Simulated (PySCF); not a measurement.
# Timings for C5H9OS: BLYP, PBE0 and more

C5H9OS (SMILES C[CH+]C=CS(C)=O) has 16 atoms, and is taken here with a charge of +1 and with spin multiplicity 1. An NMR calculation at the PBE0/pcSseg-1 level (171 basis functions) took 25 s in PySCF, on 1 thread of an Arm Neoverse V1.

Neighbour distances: S–O 1.44 Å, C–S 1.76 to 1.85 Å, C–C 1.38 to 1.45 Å, C–H 1.08 to 1.10 Å. NMR calculations with field gradients and a triplet excitation, computed with PySCF 2.14.0 (with in-house routines). Settings: density fitting.

| Method | Basis | Mean C shielding (ppm) | Mean H shielding (ppm) | HOMO–LUMO gap (eV) | Wall time | Hardware | Notes |
| --- | --- | --- | --- | --- | --- | --- | --- |
| BLYP | Sadlej pVTZ (257 functions) | 58.6 | 26.32 | 1.38 | 94 s | 1 thread, Arm Neoverse V2 |  |
| KT3 | def2-SVPD (222 functions) | 70.9 | 26.34 | 1.55 | 38 s | 1 thread, Arm Neoverse V1 | continuum solvent, benzene |
| PBE0 | pcSseg-1 (171 functions) | 46.2 | 25.95 | 2.98 | 25 s | 1 thread, Arm Neoverse V1 |  |

No ratio to BLYP is drawn for PBE0/pcSseg-1, since the runs differ in hardware and settings.

Each time is the wall time of a single run on a shared host, where other jobs can slow it. The results hold for the settings shown, and need not be converged.
